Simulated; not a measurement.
# Timings for C3H8BrNSi2: r²SCAN, CCSD(T) and more

C3H8BrNSi2 (SMILES C#C[SiH](N)C[SiH2]Br) has 15 atoms, and is taken here as neutral and with spin multiplicity 1. A run at the CCSD(T)/def2-SVP level (164 basis functions) finished in 63 s, on 4 threads of an Arm Neoverse V1. Every run below took under five minutes.

Neighbour distances include: Si–Br 2.25 Å, Si–N 1.75 Å, Si–C 1.84 to 1.89 Å, C–C 1.23 Å. Single points, computed with an electronic-structure code. Hardware for each run: 4 threads of an Arm Neoverse V1.

| Method | Basis | Energy (hartree) | Correlation energy (hartree) | Wall time | Notes |
| --- | --- | --- | --- | --- | --- |
| MP2 | def2-TZVPP (368 functions) | −3324.33973 | −1.20906 | 19 s | 23 frozen orbitals |
| CCSD(T) | def2-SVP (164 functions) | −3323.48797 | −1.08162 | 63 s | 23 frozen orbitals |

No ratio is drawn from the two times, since the runs differ in settings.

Another geometry was used too. Neighbour distances include: Si–Br 2.22 Å, Si–N 1.72 Å, Si–C 1.85 to 1.91 Å, C–C 1.20 Å. Single point, run with an electronic-structure code. Settings: def2-SVP (164 functions); no search from other starts. r²SCAN-D4 took 4.2 s on 4 threads of an Arm Neoverse V1. Result: energy −3326.26660 hartree.

The CCSD(T)/def2-SVP run was launched with `dft run input.yaml --threads 4 --pin off --max-ram 7830MiB --events-out events.jsonl --progress --plain --runs-dir runs`.

Each time is the wall time of a single run on a host shared with other jobs, which makes it rough. The program was a development build of December 2026, and later builds may differ in speed. Unless noted, its times include a search for a lower state from other starts. The results hold for the settings shown, and need not be converged.
